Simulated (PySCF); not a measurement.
# Timings for C9H16O: OPBE and ωB97X-D

C9H16O (SMILES C=CC1CCC(C)COC1) has 26 atoms, and is taken here as neutral and with spin multiplicity 1. An NMR calculation at the ωB97X-D/pcSseg-1 level (250 basis functions) finished in 88 s in PySCF, on 1 thread of an Arm Neoverse V2.

Neighbour distances: C–O 1.41 Å, C–C 1.32 to 1.54 Å, C–H 1.08 to 1.10 Å. NMR calculation, computed with PySCF 2.14.0 (with in-house routines). Settings: pcSseg-1 (250 functions); density fitting; continuum solvent, dichloromethane. ωB97X-D took 88 s on 1 thread of an Arm Neoverse V2. Result: mean C shielding 118.9 ppm, mean H shielding 29.00 ppm, HOMO–LUMO gap 11.13 eV.

Neighbour distances: C–O 1.41 Å, C–C 1.32 to 1.54 Å, C–H 1.08 to 1.10 Å. NMR calculation, computed with PySCF 2.14.0 (with in-house routines). Settings: pcSseg-1 (250 functions); density fitting; continuum solvent, dichloromethane. OPBE took 53 s on 1 thread of an Arm Neoverse V2. Result: mean C shielding 121.4 ppm, mean H shielding 28.62 ppm, HOMO–LUMO gap 5.06 eV.

Times are wall-clock times, each measured once on a shared host, where other jobs can slow it. Results belong to these settings; their convergence is not shown here.
